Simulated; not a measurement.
# What PBE and B3LYP cost for CHBMgTe

CHBMgTe has 5 atoms, and is taken here as neutral and with spin multiplicity 1. A run at the B3LYP-D4/def2-TZVPP level (158 basis functions) finished in 3.3 min, on 2 threads of an Arm Neoverse V2. Every run below took under five minutes.

Neighbour distances: Mg–Te 2.59 Å, Mg–C 2.01 Å, B–C 1.38 Å, B–H 1.18 Å. Single points, run with an electronic-structure code. Settings: def2-TZVPP (158 functions); core potential. Hardware for each run: 2 threads of an Arm Neoverse V2.

| Method | Energy (hartree) | HOMO–LUMO gap (eV) | Wall time |
| --- | --- | --- | --- |
| PBE-D4 | −531.33745 | – | 2.7 min |
| r²SCAN-D4 | −531.58836 | – | 2.6 min |
| B3LYP-D4 | −531.67150 | – | 3.3 min |
| PBE0-D4 | −531.35881 | 0.89 | 86 s |

On like hardware and at like settings, r²SCAN-D4 took about as long as PBE-D4, and PBE0-D4 about 0.53 times as long. A ratio under one can come from fewer iterations or a quieter host.

The B3LYP-D4 run was launched with `dft run in.yaml --threads 2 --pin off --events-out ev --progress --plain --max-ram 4352MiB`.

Times are wall-clock times, each measured once on a shared host, where other jobs can slow it. The times of the program are those of a development build of December 2026. Unless noted, its times include a search for a lower state from other starts. Results belong to these settings; their convergence is not shown here.
